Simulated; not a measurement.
# C2H6AlN at 3 levels of theory: results, times and hardware

C2H6AlN has 10 atoms, and is taken here as neutral and with spin multiplicity 3, which need not be its ground state. A run at the PBE0-DH/cc-pVDZ level (90 basis functions) needed 3.0 s, on 2 threads of an Intel Xeon 6975P-C (Granite Rapids). Every run below took under ten seconds.

Neighbour distances include: Al–N 1.97 Å, Al–C 2.08 to 2.36 Å, C–N 1.30 Å, C–C 1.44 Å. Single points, run with an electronic-structure code. Settings: unrestricted. Each one ran with 2 threads of an Intel Xeon 6975P-C (Granite Rapids).
- wPBEh (def2-TZVP, 166 functions; also forces): 3.6 s; energy −376.66406 hartree, dipole 1.89 D
- CAM-B3LYP-D4 (cc-pVTZ, 208 functions; also forces): 3.9 s; energy −376.84790 hartree, dipole 1.93 D
- PBE0-DH (cc-pVDZ, 90 functions; 8 frozen orbitals): 3.0 s; energy −376.54083 hartree

No ratio to wPBEh/def2-TZVP is drawn for CAM-B3LYP-D4/cc-pVTZ or PBE0-DH/cc-pVDZ, since the runs differ in settings.

The PBE0-DH/cc-pVDZ run was launched with `dft run in.yaml --threads 2 --pin off --events-out ev --progress --plain --max-ram 4352MiB`.

Each time is the wall time of a single run on a host shared with other jobs, which makes it rough. The program was a development build of December 2026, and later builds may differ in speed. Unless noted, its times include a search for a lower state from other starts. The results hold for the settings shown, and need not be converged.
